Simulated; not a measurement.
# CH2NS: results and run times by method

CH2NS (SMILES N[C+]=S) has 5 atoms, and is taken here with a charge of +1 and with spin multiplicity 1. A run at the CCSD(T)/def2-TZVPP level (132 basis functions) took 3.5 s, on 2 threads of an Arm Neoverse V1. Every run below took under ten seconds.

Neighbour distances: C–S 1.50 Å, C–N 1.27 Å, N–H 1.02 Å. Single points, run with an electronic-structure code. Settings: def2-TZVPP (132 functions). Each run used 2 threads of an Arm Neoverse V1.
- PBE-D4: 0.85 s; energy −491.72091 hartree
- r²SCAN-D4: 2.0 s; energy −491.91737 hartree
- B3LYP-D4: 1.1 s; energy −492.01812 hartree
- PBE0-D4: 1.1 s; energy −491.74750 hartree, HOMO–LUMO gap 5.90 eV
- ωB97M-V: 3.7 s; energy −491.94072 hartree
- CCSD(T) (7 frozen orbitals): 3.5 s; energy −491.33246 hartree, correlation energy −0.55942 hartree

On like hardware and at like settings, ωB97M-V took about 1.9 times as long as r²SCAN-D4, and CCSD(T) about 1.8 times.

The CCSD(T) run was launched with `dft run in.yaml --threads 2 --pin off --events-out ev --progress --plain --max-ram 4352MiB`.

Each time is the wall time of a single run on a shared host, where other jobs can slow it. The program was a development build of December 2026, and later builds may differ in speed. Unless noted, its times include a search for a lower state from other starts. Results belong to these settings; their convergence is not shown here.
